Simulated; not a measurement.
Mg24AsF47 at 2 levels of theory: results, times and hardware

The system is a supercell of composition Mg24AsF47 with a charge of −1 per cell. A run at the HSE06 level (72 atoms, 1×1×1 shifted k mesh) needed 25 s, on one NVIDIA GB200 GPU and 8 threads of an Arm Neoverse V2. Every run below took under a minute.

Cell: 72 atoms, edges of 9.277, 9.277 and 9.187 Å, angles of 90°, 10.98 Å³ per atom. Single point with forces, populations and analysis of states, computed with an electronic-structure code. Settings: plane waves to 420 eV with PAW; a 1×1×1 shifted k mesh; spin-polarised; symmetry off. HSE06 took 25 s on one NVIDIA GB200 GPU and 8 threads of an Arm Neoverse V2. Result: gap 2.13 eV, largest force 0.100 eV/Å, net moment 1.00 μB.

Starting cell: 72 atoms, edges of 9.277, 9.277 and 9.187 Å, angles of 90°, 10.98 Å³ per atom. Its atoms' positions may differ from those above. Relaxation of the atoms, run with an electronic-structure code. Further output: populations. Settings: plane waves to 420 eV with PAW; a 1×1×1 shifted k mesh; spin-polarised; symmetry off. PBEsol took 5.5 s on one NVIDIA GB200 GPU and 8 threads of an Arm Neoverse V2. Result: gap 0.80 eV, net moment 1.00 μB.

The HSE06 run was launched with:
    dft run in.yaml --threads 8 --pin off --max-ram 118750MiB --runs-dir r --events-out ev --progress --plain --backend cuda --devices 0, --max-vram 170GiB

Times are wall-clock times, each measured once on a host shared with other jobs, which makes it rough. Other jobs may have used the GPU too. The times of the program are those of a development build of December 2026. With spin, its times can include a search for a lower state. Gaps lie between the cell's highest filled and lowest empty level on the k mesh. The results hold for the settings shown, and need not be converged.
